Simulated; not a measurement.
# Si12SO23: results and run times by method

The system is a supercell of composition Si12SO23 with a charge of −1 per cell. A run at the HSE06 level (36 atoms, 1×1×1 shifted k mesh) finished in 73 s, on 8 threads of an Arm Neoverse V1, building on an earlier run. Every run below took under five minutes.

Cell: 36 atoms, edges of 7.454, 7.454 and 10.042 Å, angles of 70.3°, 70.3° and 71.4°, 13.36 Å³ per atom. Single points with forces, run with an electronic-structure code. Settings: a 1×1×1 shifted k mesh; spin-polarised; total moment held. Hardware for each run: 8 threads of an Arm Neoverse V1.
- PBE (plane waves to 550 eV with PAW (an earlier set)): 11 s; gap 0.08 eV, largest force 0.027 eV/Å, net moment 1.00 μB
- r²SCAN (plane waves to 500 eV with PAW (an earlier set)): 17 s; gap 0.12 eV, largest force 0.372 eV/Å, net moment 1.00 μB
- HSE06 (plane waves to 420 eV with PAW (an earlier set); started from an earlier run; also populations, field gradients and analysis of states): 73 s; gap 0.45 eV, largest force 0.443 eV/Å, net moment 1.00 μB

No ratio to PBE is drawn for r²SCAN or HSE06, since the runs differ in settings. At one k point in this cell, the results of HSE06 may be off.

The HSE06 run was launched with `dft run input.yaml --threads 8 --pin off --max-ram 18841MiB --backend cpu --events-out ev --progress --plain --runs-dir out`.

Times are wall-clock times, each measured once on a shared host, where other jobs can slow it. The program was a development build of December 2026, and later builds may differ in speed. With spin, its times can include a search for a lower state. Gaps lie between the cell's highest filled and lowest empty level on the k mesh. The 1×1×1 mesh is coarse, and a denser one would cost more. Results belong to these settings; their convergence is not shown here.
